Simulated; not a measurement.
# The cost of calculations on C4H7P

C4H7P (SMILES CCCC#P) has 12 atoms, and is taken here as neutral and with spin multiplicity 1. A run at the CCSD(T)/def2-SVP level (109 basis functions) finished in 7.5 s, on 2 threads of an Arm Neoverse V2. Every run below took under ten seconds.

Neighbour distances: C–P 1.55 Å, C–C 1.46 to 1.54 Å, C–H 1.10 to 1.11 Å. Single points, computed with an electronic-structure code. Each one ran with 2 threads of an Arm Neoverse V2.
- MP2 (def2-TZVPP, 264 functions; 9 frozen orbitals): 5.7 s; energy −497.12911 hartree, correlation energy −0.82435 hartree
- CCSD(T) (def2-SVP, 109 functions; 9 frozen orbitals): 7.5 s; energy −496.77526 hartree, correlation energy −0.75685 hartree

No cost ratio is given, since the runs differ in settings.

Another geometry was used too. Neighbour distances: C–P 1.55 Å, C–C 1.44 to 1.53 Å, C–H 1.09 to 1.10 Å. Single point, computed with an electronic-structure code. Settings: def2-SVP (109 functions); no search from other starts. r²SCAN-D4 took 1.8 s on 2 threads of an Arm Neoverse V2. Result: energy −497.60054 hartree.

The CCSD(T)/def2-SVP run was launched with `dft run input.yaml --threads 2 --pin off --max-ram 4350MiB --events-out events.jsonl --progress --plain --runs-dir runs`.

Each time is the wall time of a single run on a host shared with other jobs, which makes it rough. The times of the program are those of a development build of December 2026. Unless noted, its times include a search for a lower state from other starts. Results belong to these settings; their convergence is not shown here.
